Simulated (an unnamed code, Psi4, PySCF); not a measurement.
# Timings for C2Cl2O2: PBE, CCSD(T) and more

C2Cl2O2 (SMILES O=C(Cl)C(=O)Cl) has 6 atoms, and is taken here as neutral and with spin multiplicity 1. A run at the CCSD(T)/cc-pVDZ level (92 basis functions) took 37 s in the unnamed code, on 1 thread of an Arm Neoverse V1.

Neighbour distances: C–Cl 1.74 Å, C–O 1.18 Å, C–C 1.55 Å. Single points, run with the unnamed code. Settings: cc-pVDZ (92 functions). Each run used 1 thread of an Arm Neoverse V1.

| Method | Energy (hartree) | Correlation energy (hartree) | HOMO–LUMO gap (eV) | Wall time | Notes |
| --- | --- | --- | --- | --- | --- |
| PBE | −1146.46834 | – | 2.96 | 7.2 s |  |
| revPBE | −1146.85281 | – | 2.99 | 7.5 s |  |
| r²SCAN | −1146.90913 | – | 3.38 | 17 s |  |
| HF | −1144.46619 | – | 13.47 | 3.9 s |  |
| HSE06 | −1146.50606 | – | 4.70 | 10 s |  |
| PBE0 | −1146.53083 | – | 5.49 | 11 s |  |
| ωB97M-V | −1146.97711 | – | 10.08 | 84 s |  |
| B2PLYP | −1146.58660 | – | – | 14 s | 14 frozen orbitals |
| MP2 | −1145.35407 | −0.88788 | – | 5.7 s | 14 frozen orbitals |
| RPA@PBE | −1145.73535 | −1.32951 | – | 13 s | 14 frozen orbitals |
| CCSD(T) | −1145.40876 | −0.94257 | – | 37 s | 14 frozen orbitals |

With matching settings and hardware, B2PLYP took about 2.0 times as long as PBE, MP2 about 0.79 times and RPA@PBE about 1.8 times. A ratio under one can come from fewer iterations or a quieter host. No ratio to PBE is drawn for CCSD(T), since the runs differ in settings. MP2 gives 94 % of the correlation energy of CCSD(T).

The geometry is the same as above. Single points, computed with Psi4 1.11. Settings: cc-pVDZ (92 functions).

| Method | Energy (hartree) | Correlation energy (hartree) | HOMO–LUMO gap (eV) | Notes |
| --- | --- | --- | --- | --- |
| PBE | −1146.46834 | – | 2.96 | also forces |
| r²SCAN | −1146.90900 | – | 3.38 | also forces |
| HF | −1144.46619 | – | 13.47 |  |
| HSE06 | −1146.58680 | – | 4.70 |  |
| DSD-PBEP86 | −1145.97283 | – | – | 14 frozen orbitals; density fitting for correlation |
| MP2 | −1145.35407 | −0.88788 | – | 14 frozen orbitals |
| MP3 | −1145.36433 | −0.89814 | – | 14 frozen orbitals |
| CCSD | −1145.37637 | −0.91018 | – | 14 frozen orbitals |

MP2 gives 98 % of the correlation energy of CCSD.

Neighbour distances: C–Cl 1.74 Å, C–O 1.18 Å, C–C 1.55 Å. NMR calculations, computed with PySCF 2.14.0 (with in-house routines). Settings: pcSseg-2 (230 functions); density fitting. Each one ran with 1 thread of an Arm Neoverse V2.

| Method | Mean C shielding (ppm) | HOMO–LUMO gap (eV) |
| --- | --- | --- |
| PBE | 5.3 | 2.91 |
| B3LYP | 3.1 | 4.94 |

The CCSD(T)/cc-pVDZ run was launched with `dft run job.yaml --threads 1 --pin off --max-ram 3480MiB --events-out events.jsonl --progress --plain --runs-dir runs`.

Each time is the wall time of a single run on a host shared with other jobs, which makes it rough. The unnamed code was a development build of December 2026, and later builds may differ in speed. Unless noted, its times include a search for a lower state from other starts. Results belong to these settings; their convergence is not shown here.
